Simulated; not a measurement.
# The cost of calculations on PbSn2O3

The system is a crystal of composition PbSn2O3. A run at the r²SCAN level (12 atoms, 8×8×2 k mesh) took 70 s, on 1 thread of an AMD EPYC 7R43 (Zen 3). Every run below took under five minutes.

Cell: 12 atoms, space group P4/nmm, edges of 3.923, 3.923 and 15.888 Å, angles of 90°, 20.38 Å³ per atom. Single points with forces and stress, run with an electronic-structure code. Settings: no spin polarisation. Hardware for each run: 1 thread of an AMD EPYC 7R43 (Zen 3).

| Method | Basis | k mesh | Gap (eV) | Pressure (GPa) | Largest force (eV/Å) | Wall time |
| --- | --- | --- | --- | --- | --- | --- |
| PBE | PAW, 420 eV | 4×4×1 | 0.88 | 0.0 | 0.008 | 8.4 s |
| r²SCAN | PAW, 500 eV | 8×8×2 | 1.06 | −3.5 | 0.464 | 70 s |

No ratio is drawn from the two times, since the runs differ in settings.

The r²SCAN run was launched with `dft run input.yaml --threads 1 --pin off --max-ram 2560MiB --backend cpu --events-out ev --progress --plain --runs-dir out`.

Each time is the wall time of a single run on a host shared with other jobs, which makes it rough. The times of the program are those of a development build of December 2026. Gaps are read on the k mesh, which can miss the band edges. Results belong to these settings; their convergence is not shown here.
